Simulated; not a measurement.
The cost of calculations on C5H5Cl3O

C5H5Cl3O (SMILES CC1OC=C1C(Cl)(Cl)Cl) has 14 atoms, and is taken here as neutral and with spin multiplicity 1. A run at the r²SCAN-D4/def2-SVP level (163 basis functions) needed 2.9 s, on 4 threads of an Arm Neoverse V2.

Neighbour distances: C–Cl 1.77 to 1.80 Å, C–O 1.36 to 1.46 Å, C–C 1.34 to 1.52 Å, C–H 1.07 to 1.09 Å. Single points, computed with an electronic-structure code. Each one ran with 4 threads of an Arm Neoverse V2.

Method     Basis                     Energy (hartree)  Wall time  Notes
r²SCAN-D4  def2-SVP (163 functions)  −1648.42624       2.9 s      no search from other starts
HF         STO-3G (62 functions)     −1627.44095       0.26 s

No ratio is drawn from the two times, since the runs differ in settings.

The r²SCAN-D4/def2-SVP run was launched with:
    dft run input.yaml --threads 4 --pin off --max-ram 7830MiB --events-out events.jsonl --progress --plain --runs-dir runs

Times are wall-clock times, each measured once on a shared host, where other jobs can slow it. The program was a development build of December 2026, and later builds may differ in speed. Unless noted, its times include a search for a lower state from other starts. Results belong to these settings; their convergence is not shown here.
